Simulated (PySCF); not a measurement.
What PBE and PBE0 cost for C7H3F2O

C7H3F2O (SMILES [O+]#Cc1cc(F)ccc1F) has 13 atoms, and is taken here with a charge of +1 and with spin multiplicity 1. An NMR calculation at the PBE0/pcSseg-1 level (185 basis functions) finished in 34 s in PySCF, on 1 thread of an Arm Neoverse V1. Every run below took under a minute.

Neighbour distances: C–F 1.31 to 1.32 Å, C–O 1.12 Å, C–C 1.36 to 1.43 Å, C–H 1.08 Å. NMR calculations, computed with PySCF 2.14.0 (with in-house routines). Settings: density fitting.

Method   Basis                     Mean C shielding (ppm)  Mean H shielding (ppm)  HOMO–LUMO gap (eV)  Wall time  Hardware                                               Notes
HCTH407  6-311G** (198 functions)  49.1                    23.71                   2.66                29 s       1 thread, Arm Neoverse V1                              continuum solvent, water; also field gradients and a triplet excitation
PBE      IGLO-II (238 functions)   42.4                    23.76                   2.62                34 s       1 thread, Intel Xeon Platinum 8488C (Sapphire Rapids)  continuum solvent, chloroform
PBE0     pcSseg-1 (185 functions)  41.8                    23.13                   4.36                34 s       1 thread, Arm Neoverse V1                              also field gradients and a triplet excitation

No ratio to PBE/IGLO-II is drawn for PBE0/pcSseg-1, since the runs differ in hardware and settings.

Times are wall-clock times, each measured once on a host shared with other jobs, which makes it rough. Results belong to these settings; their convergence is not shown here.
